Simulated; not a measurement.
# C3H5Cl2: results and run times by method

C3H5Cl2 (SMILES CC[C+](Cl)Cl) has 10 atoms, and is taken here with a charge of +1 and with spin multiplicity 1. A run at the CCSD(T)/def2-SVP level (103 basis functions) needed 8.1 s, on 2 threads of an Arm Neoverse V1. Every run below took under a minute.

Neighbour distances: C–Cl 1.66 Å, C–C 1.46 to 1.57 Å, C–H 1.10 Å. Single points, computed with an electronic-structure code. Each one ran with 2 threads of an Arm Neoverse V1.

| Method | Basis | Energy (hartree) | Correlation energy (hartree) | HOMO–LUMO gap (eV) | Wall time | Notes |
| --- | --- | --- | --- | --- | --- | --- |
| PBE0 | def2-TZVPD (248 functions) | −1037.02935 | – | 5.77 | 11 s | also forces |
| MP2 | def2-TZVPP (247 functions) | −1036.13980 | −0.87024 | – | 6.3 s | 13 frozen orbitals |
| CCSD(T) | def2-SVP (103 functions) | −1035.57794 | −0.76196 | – | 8.1 s | 13 frozen orbitals |

No ratio to PBE0/def2-TZVPD is drawn for MP2/def2-TZVPP or CCSD(T)/def2-SVP, since the runs differ in settings.

Another geometry was used too. Neighbour distances: C–Cl 1.66 Å, C–C 1.46 to 1.56 Å, C–H 1.09 Å. Single point, computed with an electronic-structure code. Settings: def2-SVP (103 functions); no search from other starts. r²SCAN-D4 took 2.1 s on 2 threads of an Arm Neoverse V1. Result: energy −1036.89675 hartree.

The CCSD(T)/def2-SVP run was launched with `dft run input.yaml --threads 2 --pin off --max-ram 4350MiB --events-out events.jsonl --progress --plain --runs-dir runs`.

Each time is the wall time of a single run on a shared host, where other jobs can slow it. The program was a development build of December 2026, and later builds may differ in speed. Unless noted, its times include a search for a lower state from other starts. The results hold for the settings shown, and need not be converged.
